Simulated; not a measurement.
# What r²SCAN and CCSD(T) cost for C7H5NS

C7H5NS (SMILES C#Cc1ncccc1S) has 14 atoms, and is taken here as neutral and with spin multiplicity 1. A run at the CCSD(T)/def2-SVP level (155 basis functions) finished in 93 s, on 2 threads of an Arm Neoverse V1. Every run below took under five minutes.

Neighbour distances include: C–S 1.77 Å, C–N 1.33 to 1.34 Å, C–C 1.21 to 1.44 Å, S–H 1.35 Å. Single points, run with an electronic-structure code. Hardware for each run: 2 threads of an Arm Neoverse V1.
- MP2 (def2-TZVPP, 360 functions; 13 frozen orbitals): 29 s; energy −721.46922 hartree, correlation energy −1.45347 hartree
- CCSD(T) (def2-SVP, 155 functions; 13 frozen orbitals): 93 s; energy −720.80777 hartree, correlation energy −1.28708 hartree

No cost ratio is given, since the runs differ in settings.

Another geometry was used too. Neighbour distances include: C–S 1.76 Å, C–N 1.32 to 1.33 Å, C–C 1.20 to 1.42 Å, S–H 1.33 Å. Single point, computed with an electronic-structure code. Settings: def2-SVP (155 functions); no search from other starts. r²SCAN-D4 took 4.5 s on 2 threads of an Arm Neoverse V1. Result: energy −722.04491 hartree, HOMO–LUMO gap 3.62 eV.

The CCSD(T)/def2-SVP run was launched with `dft run input.yaml --threads 2 --pin off --max-ram 5220MiB --events-out events.jsonl --progress --plain --runs-dir runs`.

Times are wall-clock times, each measured once on a shared host, where other jobs can slow it. The times of the program are those of a development build of December 2026. Unless noted, its times include a search for a lower state from other starts. Results belong to these settings; their convergence is not shown here.
